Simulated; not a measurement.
# What HF and r²SCAN cost for C6H7BO

C6H7BO (SMILES BC1C=CC(C=O)=C1) has 15 atoms, and is taken here as neutral and with spin multiplicity 1. A run at the r²SCAN-D4/def2-SVP level (147 basis functions) took 3.6 s, on 2 threads of an Arm Neoverse V1. Every run below took under ten seconds.

Neighbour distances include: C–O 1.21 Å, C–C 1.34 to 1.49 Å, B–C 1.58 Å, C–H 1.07 to 1.11 Å. Single points, computed with an electronic-structure code. Each run used 2 threads of an Arm Neoverse V1.
- r²SCAN-D4 (def2-SVP, 147 functions; no search from other starts): 3.6 s; energy −332.40920 hartree, HOMO–LUMO gap 3.26 eV
- HF (STO-3G, 47 functions): 0.34 s; energy −326.62247 hartree

No cost ratio is given, since the runs differ in settings.

The r²SCAN-D4/def2-SVP run was launched with `dft run input.yaml --threads 2 --pin off --max-ram 5220MiB --events-out events.jsonl --progress --plain --runs-dir runs`.

Each time is the wall time of a single run on a shared host, where other jobs can slow it. The times of the program are those of a development build of December 2026. Unless noted, its times include a search for a lower state from other starts. Results belong to these settings; their convergence is not shown here.
